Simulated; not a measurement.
# What r²SCAN and CCSD(T) cost for C3H6N2SeSi

C3H6N2SeSi (SMILES [SiH3][Se]c1cnc[nH]1) has 13 atoms, and is taken here as neutral and with spin multiplicity 1. A run at the CCSD(T)/def2-SVP level (150 basis functions) took 43 s, on 4 threads of an Arm Neoverse V1.

Neighbour distances include: Si–Se 2.31 Å, C–Se 1.91 Å, C–N 1.32 to 1.38 Å, C–C 1.38 Å. Single points, computed with an electronic-structure code. Each run used 4 threads of an Arm Neoverse V1.
- MP2 (def2-TZVPP, 329 functions; 19 frozen orbitals): 12 s; energy −2916.14521 hartree, correlation energy −1.27457 hartree
- CCSD(T) (def2-SVP, 150 functions; 19 frozen orbitals): 43 s; energy −2915.35022 hartree, correlation energy −1.13394 hartree

No ratio is drawn from the two times, since the runs differ in settings.

Another geometry was used too. Neighbour distances include: Si–Se 2.28 Å, C–Se 1.89 Å, C–N 1.30 to 1.37 Å, C–C 1.37 Å. Single point, computed with an electronic-structure code. Settings: def2-SVP (150 functions); no search from other starts. r²SCAN-D4 took 2.0 s on 4 threads of an Arm Neoverse V1. Result: energy −2917.77468 hartree.

The CCSD(T)/def2-SVP run was launched with `dft run input.yaml --threads 4 --pin off --max-ram 7830MiB --events-out events.jsonl --progress --plain --runs-dir runs`.

Times are wall-clock times, each measured once on a shared host, where other jobs can slow it. The times of the program are those of a development build of December 2026. Unless noted, its times include a search for a lower state from other starts. The results hold for the settings shown, and need not be converged.
